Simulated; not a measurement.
# Timings for Al2P2: PBE, CCSD(T) and more

Al2P2 has 4 atoms, and is taken here with a charge of +1 and with spin multiplicity 2. A run at the CCSD(T)/def2-TZVPP level (168 basis functions) took 33 s, on 4 threads of an Arm Neoverse V1, building on an earlier run. Every run below took under a minute.

Neighbour distances: P–P 2.13 Å, Al–P 2.44 Å. Single points, run with an electronic-structure code. Settings: unrestricted; no search from other starts. Hardware for each run: 4 threads of an Arm Neoverse V1.

| Method | Basis | Energy (hartree) | Correlation energy (hartree) | Wall time | Notes |
| --- | --- | --- | --- | --- | --- |
| PBE-D4 | def2-TZVP (148 functions) | −1166.78185 | – | 2.2 s | started from an earlier run |
| B97M-V | def2-TZVP (148 functions) | −1167.05193 | – | 7.5 s | started from an earlier run |
| r²SCAN-D4 | def2-TZVP (148 functions) | −1167.23626 | – | 6.5 s | started from an earlier run |
| HF | 6-31G (52 functions) | −1164.85122 | – | 0.45 s |  |
| B3LYP-D4 | 6-31G (52 functions) | −1167.23866 | – | 0.85 s |  |
| HSE06-D4 | def2-TZVP (148 functions) | −1166.84183 | – | 3.2 s | started from an earlier run |
| PBE0-D4 | def2-TZVP (148 functions) | −1166.86585 | – | 3.1 s | started from an earlier run |
| B2PLYP | def2-TZVP (148 functions) | −1166.86506 | – | 6.0 s | 20 frozen orbitals; started from an earlier run |
| MP2 | def2-TZVP (148 functions) | −1165.46838 | −0.37127 | 2.8 s | 20 frozen orbitals; started from an earlier run |
| RPA@PBE | def2-TZVP (148 functions) | −1165.72285 | −0.67639 | 3.2 s | 20 frozen orbitals; started from an earlier run |
| CCSD(T) | def2-TZVPP (168 functions) | −1165.54458 | −0.44722 | 33 s | 20 frozen orbitals; started from an earlier run |

No ratio to PBE-D4/def2-TZVP is drawn for the higher levels, because of different settings or a start from an earlier run. ⟨S²⟩ of the unrestricted determinant reaches 1.69, against 0.75 for a pure spin state. The T1 diagnostic reaches 0.062, so coupled cluster is less dependable here than usual.

The CCSD(T)/def2-TZVPP run was launched with `dft run in.yaml --threads 4 --pin off --events-out ev --progress --plain --max-ram 3916MiB`.

Times are wall-clock times, each measured once on a shared host, where other jobs can slow it. The program was a development build of December 2026, and later builds may differ in speed. The results hold for the settings shown, and need not be converged.
